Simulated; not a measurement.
# How long does CCSD(T) take for CH6F3GeNSi?

CH6F3GeNSi (SMILES [NH2][GeH2][SiH2]C(F)(F)F) has 13 atoms, and is taken here as neutral and with spin multiplicity 1. A run at the CCSD(T)/def2-SVP level (150 basis functions) finished in 1.8 min, on 2 threads of an Arm Neoverse V1. Every run below took under five minutes.

Neighbour distances include: Ge–Si 2.40 Å, Ge–N 1.85 Å, Si–C 1.94 Å, C–F 1.34 to 1.36 Å. Single points, run with an electronic-structure code. Hardware for each run: 2 threads of an Arm Neoverse V1.
- MP2 (def2-TZVPP, 329 functions; 19 frozen orbitals): 21 s; energy −2760.12304 hartree, correlation energy −1.50200 hartree
- CCSD(T) (def2-SVP, 150 functions; 19 frozen orbitals): 1.8 min; energy −2759.02105 hartree, correlation energy −1.25792 hartree

No ratio is drawn from the two times, since the runs differ in settings.

Another geometry was used too. Neighbour distances include: Ge–Si 2.34 Å, Ge–N 1.82 Å, Si–C 1.94 Å, C–F 1.34 to 1.35 Å. Single point, computed with an electronic-structure code. Settings: def2-SVP (150 functions); no search from other starts. r²SCAN-D4 took 2.1 s on 2 threads of an Intel Xeon 6975P-C (Granite Rapids). Result: energy −2761.63311 hartree, HOMO–LUMO gap 4.93 eV.

The CCSD(T)/def2-SVP run was launched with `dft run input.yaml --threads 2 --pin off --max-ram 5220MiB --events-out events.jsonl --progress --plain --runs-dir runs`.

Times are wall-clock times, each measured once on a host shared with other jobs, which makes it rough. The program was a development build of December 2026, and later builds may differ in speed. Unless noted, its times include a search for a lower state from other starts. Results belong to these settings; their convergence is not shown here.
